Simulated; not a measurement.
# C2H9NSi: results and run times by method

C2H9NSi has 13 atoms, and is taken here with a charge of +1 and with spin multiplicity 2. A run at the B2GP-PLYP/x2c-TZVPPall level (261 basis functions) finished in 22 s, on 4 threads of an AMD EPYC 7B13 (Zen 3). Every run below took under a minute.

Neighbour distances include: Si–C 1.88 Å, C–N 1.45 Å, Si–H 1.49 Å, N–H 1.01 Å. Single point with forces, run with an electronic-structure code. Settings: x2c-TZVPPall (261 functions); unrestricted. B2GP-PLYP (8 frozen orbitals) took 22 s on 4 threads of an AMD EPYC 7B13 (Zen 3). Result: energy −425.93577 hartree.

Another geometry was used too. Neighbour distances include: Si–C 1.81 Å, C–N 1.39 Å, Si–H 1.43 Å, N–H 0.97 Å. The geometry need not be a minimum. Single point, run with an electronic-structure code. Settings: cc-pVTZ (250 functions); unrestricted. PBE0-DH (8 frozen orbitals) took 13 s on 4 threads of an AMD EPYC 7B13 (Zen 3). Result: energy −425.26781 hartree.

The B2GP-PLYP/x2c-TZVPPall run was launched with `dft run in.yaml --threads 4 --pin off --events-out ev --progress --plain --max-ram 10444MiB`.

Each time is the wall time of a single run on a host shared with other jobs, which makes it rough. The times of the program are those of a development build of December 2026. Unless noted, its times include a search for a lower state from other starts. The results hold for the settings shown, and need not be converged.
